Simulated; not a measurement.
# What HF and r²SCAN cost for CH4FInSi

CH4FInSi (SMILES C[Si-](F)[InH+]) has 8 atoms, and is taken here as neutral and with spin multiplicity 1. A run at the r²SCAN-D4/def2-SVP level (92 basis functions) took 2.9 s, on 1 thread of an Intel Xeon Platinum 8259CL (Cascade Lake). Every run below took under ten seconds.

Neighbour distances include: In–Si 2.82 Å, Si–F 1.67 Å, Si–C 1.93 Å, In–H 2.08 Å. Single points, run with an electronic-structure code. Each run used 1 thread of an Intel Xeon Platinum 8259CL (Cascade Lake).

| Method | Basis | Energy (hartree) | HOMO–LUMO gap (eV) | Wall time | Notes |
| --- | --- | --- | --- | --- | --- |
| r²SCAN-D4 | def2-SVP (92 functions) | −619.74425 | 2.09 | 2.9 s | no search from other starts; core potential |
| HF | STO-3G (50 functions) | −6106.14413 | – | 1.1 s |  |

No ratio is drawn from the two times, since the runs differ in settings.

The r²SCAN-D4/def2-SVP run was launched with `dft run input.yaml --threads 1 --pin off --max-ram 2610MiB --events-out events.jsonl --progress --plain --runs-dir runs`.

Times are wall-clock times, each measured once on a shared host, where other jobs can slow it. The times of the program are those of a development build of December 2026. Unless noted, its times include a search for a lower state from other starts. Results belong to these settings; their convergence is not shown here.
